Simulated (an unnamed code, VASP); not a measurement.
The cost of calculations on Cd3ZnS4

The system is a crystal of composition Cd3ZnS4. A relaxation of cell and atoms at the r²SCAN+rVV10 level (8 atoms, 4×6×4 k mesh) finished in 2.2 h in VASP, with 1 MPI rank on an Intel Xeon.

Starting cell: 8 atoms, space group Pm, edges of 6.594, 4.021 and 7.008 Å, angles of 90°, 90.1° and 90°, 23.22 Å³ per atom. Relaxation of cell and atoms, run with VASP 6.6.1. Settings: plane waves to 550 eV with PAW (Cd, S, Zn); a 4×6×4 k mesh; no spin polarisation. r²SCAN+rVV10 took 2.2 h with 1 MPI rank on an Intel Xeon. Result: relaxed volume 23.62 Å³/atom, gap 1.71 eV.

The time of r²SCAN+rVV10 includes a first relaxation with PBE, which took 16 min.

Starting cell: 8 atoms, space group Pm, edges of 4.107, 6.700 and 7.114 Å, angles of 90°, 24.47 Å³ per atom. Relaxation of cell and atoms, computed with the unnamed code. Settings: plane waves to 420 eV with PAW; an 8×4×4 k mesh; no spin polarisation. PBE result: relaxed volume 24.46 Å³/atom, gap 1.21 eV.

Each step of the r²SCAN+rVV10 run was launched with:
    mpirun -np 1 vasp_std > vasp.out

Each time is the wall time of a single run on a host shared with other jobs, which makes it rough. The unnamed code was a development build of December 2026. Gaps are read on the k mesh, which can miss the band edges. The results hold for the settings shown, and need not be converged.
